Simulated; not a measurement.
# C2H2FGa: results and run times by method

C2H2FGa (SMILES C=[C-][Ga+][F]) has 6 atoms, and is taken here as neutral and with spin multiplicity 1. A run at the r²SCAN-D4/def2-SVP level (84 basis functions) finished in 3.6 s, on 1 thread of an Intel Xeon at 2.5 GHz (Skylake/Cascade Lake). Every run below took under ten seconds.

Neighbour distances: Ga–F 1.79 Å, Ga–C 2.14 Å, C–C 1.30 Å, C–H 1.08 Å. Single points, run with an electronic-structure code. Each one ran with 1 thread of an Intel Xeon at 2.5 GHz (Skylake/Cascade Lake).
- r²SCAN-D4 (def2-SVP, 84 functions; no search from other starts): 3.6 s; energy −2101.55155 hartree
- HF (STO-3G, 35 functions): 1.1 s; energy −2074.68465 hartree

No cost ratio is given, since the runs differ in settings.

The r²SCAN-D4/def2-SVP run was launched with `dft run input.yaml --threads 1 --pin off --max-ram 2610MiB --events-out events.jsonl --progress --plain --runs-dir runs`.

Times are wall-clock times, each measured once on a host shared with other jobs, which makes it rough. The times of the program are those of a development build of December 2026. Unless noted, its times include a search for a lower state from other starts. Results belong to these settings; their convergence is not shown here.
